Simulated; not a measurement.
# Timings for C5H4BN3: r²SCAN, CCSD(T) and more

C5H4BN3 (SMILES Bc1cnc(C#N)cn1) has 13 atoms, and is taken here as neutral and with spin multiplicity 1. A run at the CCSD(T)/def2-SVP level (146 basis functions) took 1.7 min, on 2 threads of an Intel Xeon at 2.5 GHz (Skylake/Cascade Lake). Every run below took under five minutes.

Neighbour distances include: C–N 1.16 to 1.36 Å, C–C 1.41 to 1.44 Å, B–C 1.56 Å, C–H 1.10 Å. Single points, run with an electronic-structure code. Each run used 2 threads of an Intel Xeon at 2.5 GHz (Skylake/Cascade Lake).

| Method | Basis | Energy (hartree) | Correlation energy (hartree) | Wall time | Notes |
| --- | --- | --- | --- | --- | --- |
| MP2 | def2-TZVPP (335 functions) | −381.22336 | −1.43281 | 43 s | 9 frozen orbitals |
| CCSD(T) | def2-SVP (146 functions) | −380.63245 | −1.26982 | 1.7 min | 9 frozen orbitals |

No cost ratio is given, since the runs differ in settings.

Another geometry was used too. Neighbour distances include: C–N 1.15 to 1.34 Å, C–C 1.40 to 1.42 Å, B–C 1.56 Å, C–H 1.08 Å. Single point, computed with an electronic-structure code. Settings: def2-SVP (146 functions); no search from other starts. r²SCAN-D4 took 4.8 s on 2 threads of an Intel Xeon at 2.5 GHz (Skylake/Cascade Lake). Result: energy −381.47363 hartree, HOMO–LUMO gap 2.40 eV.

The CCSD(T)/def2-SVP run was launched with `dft run input.yaml --threads 2 --pin off --max-ram 5220MiB --events-out events.jsonl --progress --plain --runs-dir runs`.

Each time is the wall time of a single run on a shared host, where other jobs can slow it. The times of the program are those of a development build of December 2026. Unless noted, its times include a search for a lower state from other starts. Results belong to these settings; their convergence is not shown here.
